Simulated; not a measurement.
# Timings for Ga2H3OF: HF and r²SCAN

Ga2H3OF has 7 atoms, and is taken here as neutral and with spin multiplicity 1. A run at the r²SCAN-D4/def2-SVP level (107 basis functions) needed 0.88 s, on 2 threads of an Intel Xeon 6975P-C (Granite Rapids). Every run below took under ten seconds.

Neighbour distances: Ga–F 2.16 to 2.22 Å, Ga–O 2.10 to 2.13 Å, O–H 0.96 Å. No bond of normal length joins Ga2HOF, H and H, which come within 0.80 Å. Single points, computed with an electronic-structure code. Each run used 2 threads of an Intel Xeon 6975P-C (Granite Rapids).
- r²SCAN-D4 (def2-SVP, 107 functions; no search from other starts): 0.88 s; energy −4025.93119 hartree, HOMO–LUMO gap 4.00 eV
- HF (STO-3G, 49 functions): 1.1 s; energy −3975.26784 hartree

No cost ratio is given, since the runs differ in settings.

The r²SCAN-D4/def2-SVP run was launched with `dft run input.yaml --threads 2 --pin off --max-ram 4350MiB --events-out events.jsonl --progress --plain --runs-dir runs`.

Times are wall-clock times, each measured once on a host shared with other jobs, which makes it rough. The times of the program are those of a development build of December 2026. Unless noted, its times include a search for a lower state from other starts. Results belong to these settings; their convergence is not shown here.
